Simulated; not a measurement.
Pd2P2O7 at 2 levels of theory: results, times and hardware

The system is a periodic cell of composition Pd2P2O7. A run at the r²SCAN level (22 atoms, 5×5×3 k mesh) finished in 2.6 min, on 1 thread of an Arm Neoverse V1. Every run below took under five minutes.

Cell: 22 atoms, space group C2/c, edges of 7.102, 7.102 and 8.029 Å, angles of 97.1°, 97.1° and 43.7°, 12.60 Å³ per atom. Single points with forces, stress, populations and field gradients, computed with an electronic-structure code. Settings: a 5×5×3 k mesh; no spin polarisation. Each run used 1 thread of an Arm Neoverse V1.

Method  Basis        Gap (eV)  Pressure (GPa)  Largest force (eV/Å)  Wall time
PBE     PAW, 420 eV  0.90      6.7             0.817                 84 s
r²SCAN  PAW, 500 eV  1.20      1.0             0.207                 2.6 min

No cost ratio is given, since the runs differ in settings.

The r²SCAN run was launched with:
    dft run input.yaml --threads 1 --pin off --max-ram 2560MiB --backend cpu --events-out ev --progress --plain --runs-dir out

Times are wall-clock times, each measured once on a host shared with other jobs, which makes it rough. The times of the program are those of a development build of December 2026. Gaps are read on the k mesh, which can miss the band edges. The results hold for the settings shown, and need not be converged.
